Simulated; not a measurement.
# What r²SCAN and CCSD(T) cost for Si3NH8F

Si3NH8F (SMILES N[SiH]([SiH3])[SiH2]F) has 13 atoms, and is taken here as neutral and with spin multiplicity 1. A run at the CCSD(T)/def2-SVP level (122 basis functions) needed 15 s, on 2 threads of an Arm Neoverse V2. Every run below took under a minute.

Neighbour distances include: Si–Si 2.35 to 2.36 Å, Si–F 1.64 Å, Si–N 1.75 Å, Si–H 1.49 to 1.50 Å. Single points, computed with an electronic-structure code. Hardware for each run: 2 threads of an Arm Neoverse V2.

| Method | Basis | Energy (hartree) | Correlation energy (hartree) | Wall time | Notes |
| --- | --- | --- | --- | --- | --- |
| MP2 | def2-TZVPP (300 functions) | −1026.36620 | −0.83878 | 9.9 s | 17 frozen orbitals |
| CCSD(T) | def2-SVP (122 functions) | −1025.75279 | −0.73914 | 15 s | 17 frozen orbitals |

No cost ratio is given, since the runs differ in settings.

Another geometry was used too. Neighbour distances include: Si–Si 2.31 to 2.33 Å, Si–F 1.62 Å, Si–N 1.74 Å, Si–H 1.46 to 1.48 Å. Single point, run with an electronic-structure code. Settings: def2-SVP (122 functions); no search from other starts. r²SCAN-D4 took 2.4 s on 2 threads of an Arm Neoverse V2. Result: energy −1027.38954 hartree, HOMO–LUMO gap 4.43 eV.

The CCSD(T)/def2-SVP run was launched with `dft run input.yaml --threads 2 --pin off --max-ram 5220MiB --events-out events.jsonl --progress --plain --runs-dir runs`.

Times are wall-clock times, each measured once on a shared host, where other jobs can slow it. The program was a development build of December 2026, and later builds may differ in speed. Unless noted, its times include a search for a lower state from other starts. The results hold for the settings shown, and need not be converged.
